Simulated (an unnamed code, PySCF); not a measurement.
# The cost of calculations on C6H6Cl2O

C6H6Cl2O (SMILES ClC(Cl)C1=CCC=CO1) has 15 atoms, and is taken here as neutral and with spin multiplicity 1. An NMR calculation at the PBE0/pcSseg-1 level (197 basis functions) needed 34 s in PySCF, on 1 thread of an Arm Neoverse V1.

Neighbour distances: C–Cl 1.78 Å, C–O 1.37 Å, C–C 1.32 to 1.50 Å, C–H 1.08 to 1.10 Å. NMR calculations, computed with PySCF 2.14.0 (with in-house routines). Settings: density fitting.
- OLYP (pcSseg-1, 197 functions; continuum solvent, benzene): 36 s on 1 thread of an Arm Neoverse N1; mean C shielding 79.9 ppm, mean H shielding 26.81 ppm, HOMO–LUMO gap 3.52 eV
- B3LYP (6-31G, 101 functions; also field gradients): 16 s on 1 thread of an Arm Neoverse V1; mean C shielding 98.0 ppm, mean H shielding 28.26 ppm, HOMO–LUMO gap 5.25 eV
- PBE0 (pcSseg-1, 197 functions; also field gradients): 34 s on 1 thread of an Arm Neoverse V1; mean C shielding 80.7 ppm, mean H shielding 26.89 ppm, HOMO–LUMO gap 5.61 eV

No ratio to OLYP/pcSseg-1 is drawn for B3LYP/6-31G or PBE0/pcSseg-1, since the runs differ in hardware and settings.

Neighbour distances: C–Cl 1.78 Å, C–O 1.37 Å, C–C 1.32 to 1.50 Å, C–H 1.08 to 1.10 Å. Single point, computed with the unnamed code. Settings: def2-SVP (164 functions); no search from other starts. r²SCAN-D4 result: energy −1227.07772 hartree.

The r²SCAN-D4/def2-SVP run was launched with `dft run input.yaml --threads 4 --pin off --max-ram 7830MiB --events-out events.jsonl --progress --plain --runs-dir runs`.

Each time is the wall time of a single run on a host shared with other jobs, which makes it rough. Results belong to these settings; their convergence is not shown here.
